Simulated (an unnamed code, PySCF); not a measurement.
# Timings for GeSiPH7: r²SCAN, CCSD(T) and more

GeSiPH7 (SMILES P[SiH2][GeH3]) has 10 atoms, and is taken here as neutral and with spin multiplicity 1. A run at the CCSD(T)/def2-TZVP level (164 basis functions) finished in 16 s in the unnamed code, on 2 threads of an Intel Xeon 6975P-C (Granite Rapids).

Neighbour distances include: Ge–Si 2.35 Å, Si–P 2.24 Å, Ge–H 1.50 Å, P–H 1.38 Å. Single points, computed with the unnamed code. Hardware for each run: 2 threads of an Intel Xeon 6975P-C (Granite Rapids).
- r²SCAN-D4 (def2-SVP, 103 functions; no search from other starts): 1.1 s; energy −2711.52677 hartree, HOMO–LUMO gap 6.05 eV
- HF (STO-3G, 43 functions): 0.16 s; energy −2678.38475 hartree

No cost ratio is given, since the runs differ in settings.

Another geometry was used too. Neighbour distances include: Ge–Si 2.34 Å, Si–P 2.24 Å, Ge–H 1.50 Å, P–H 1.38 Å. TDDFT calculation with polarisability, run with PySCF 2.14.0 (with in-house routines). Settings: def2-SVPD (142 functions); density fitting; PBE0 (6 singlets and 2 triplets). Result: lowest singlet excitation 6.27 eV, HOMO–LUMO gap 7.51 eV.

Another geometry was used too. Neighbour distances include: Ge–Si 2.40 Å, Si–P 2.29 Å, Ge–H 1.55 Å, P–H 1.43 Å. Single point, run with the unnamed code. Settings: def2-TZVP (164 functions). CCSD(T) (19 frozen orbitals) took 16 s on 2 threads of an Intel Xeon 6975P-C (Granite Rapids). Result: energy −2709.73837 hartree, correlation energy −0.60711 hartree.

The CCSD(T)/def2-TZVP run was launched with `dft run input.yaml --threads 2 --pin off --max-ram 4350MiB --events-out events.jsonl --progress --plain --runs-dir runs`.

Each time is the wall time of a single run on a host shared with other jobs, which makes it rough. The times of the unnamed code are those of a development build of December 2026. Unless noted, its times include a search for a lower state from other starts. Results belong to these settings; their convergence is not shown here.
